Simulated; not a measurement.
# Timings for PN2H: r²SCAN, CCSD(T) and more

PN2H (SMILES N=[N+]=[P-]) has 4 atoms, and is taken here as neutral and with spin multiplicity 1. A run at the CCSD(T)/def2-TZVPP level (118 basis functions) finished in 4.8 s, on 1 thread of an Intel Xeon 6975P-C (Granite Rapids). Every run below took under ten seconds.

Neighbour distances: P–N 1.49 Å, N–N 1.22 Å, N–H 1.01 Å. Single points, run with an electronic-structure code. Each run used 1 thread of an Intel Xeon 6975P-C (Granite Rapids).

| Method | Basis | Energy (hartree) | Wall time | Notes |
| --- | --- | --- | --- | --- |
| r²SCAN-D4 | def2-SVP (51 functions) | −451.11540 | 0.52 s | no search from other starts |
| HF | STO-3G (20 functions) | −444.83937 | 0.06 s |  |

No ratio is drawn from the two times, since the runs differ in settings.

Another geometry was used too. Neighbour distances: P–N 1.54 Å, N–N 1.23 Å, N–H 1.03 Å. Single point, run with an electronic-structure code. Settings: def2-TZVPP (118 functions). CCSD(T) (7 frozen orbitals) took 4.8 s on 1 thread of an Intel Xeon 6975P-C (Granite Rapids). Result: energy −450.77682 hartree, correlation energy −0.60594 hartree.

The CCSD(T)/def2-TZVPP run was launched with `dft run input.yaml --threads 1 --pin off --max-ram 2610MiB --events-out events.jsonl --progress --plain --runs-dir runs`.

Each time is the wall time of a single run on a host shared with other jobs, which makes it rough. The program was a development build of December 2026, and later builds may differ in speed. Unless noted, its times include a search for a lower state from other starts. The results hold for the settings shown, and need not be converged.
